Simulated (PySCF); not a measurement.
# Si2NH6O2: results and run times by method

Si2NH6O2 has 11 atoms, and is taken here with a charge of +1 and with spin multiplicity 1. An NMR calculation at the PBE0/pcSseg-1 level (129 basis functions) took 18 s in PySCF, on 1 thread of an Arm Neoverse N1. Every run below took under a minute.

Neighbour distances include: Si–Si 2.40 Å, Si–O 1.65 to 1.74 Å, Si–N 1.90 Å, Si–H 1.47 to 1.48 Å. NMR calculations, computed with PySCF 2.14.0 (with in-house routines). Settings: density fitting. Hardware for each run: 1 thread of an Arm Neoverse N1.

| Method | Basis | Mean H shielding (ppm) | HOMO–LUMO gap (eV) | Wall time | Notes |
| --- | --- | --- | --- | --- | --- |
| B97-D | aug-pcSseg-1 (198 functions) | 26.38 | 6.28 | 42 s |  |
| PBE0 | pcSseg-1 (129 functions) | 26.33 | 8.74 | 18 s | also field gradients |

No ratio is drawn from the two times, since the runs differ in settings.

Times are wall-clock times, each measured once on a shared host, where other jobs can slow it. The results hold for the settings shown, and need not be converged.
